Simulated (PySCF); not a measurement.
# How long does TPSSh take for Pb2H5?

Pb2H5 has 7 atoms, and is taken here with a charge of −1 and with spin multiplicity 1. A run at the TPSSh level (77 basis functions) needed 3.9 s in PySCF, on 2 threads of an Arm Neoverse V2, building on an earlier run. Every run below took under ten seconds.

Neighbour distances: Pb–H 1.89 to 2.01 Å. Single points with forces, computed with PySCF 2.14.0. Settings: Pb def2-SVP with ECP60, H def2-SVP (77 functions); density fitting; started from an earlier run. Hardware for each run: 2 threads of an Arm Neoverse V2.

| Method | Energy (hartree) | HOMO–LUMO gap (eV) | Wall time |
| --- | --- | --- | --- |
| revPBE | −388.88554 | 2.76 | 2.7 s |
| M06-L | −388.96667 | 3.19 | 4.0 s |
| TPSS | −388.63018 | 2.93 | 3.9 s |
| TPSSh | −388.62218 | 3.51 | 3.9 s |

No ratio to revPBE is drawn for M06-L, TPSS or TPSSh, because of a start from an earlier run.

The TPSSh run was launched with `OMP_NUM_THREADS=2 python run.py`.

Times are wall-clock times, each measured once on a shared host, where other jobs can slow it. The results hold for the settings shown, and need not be converged.
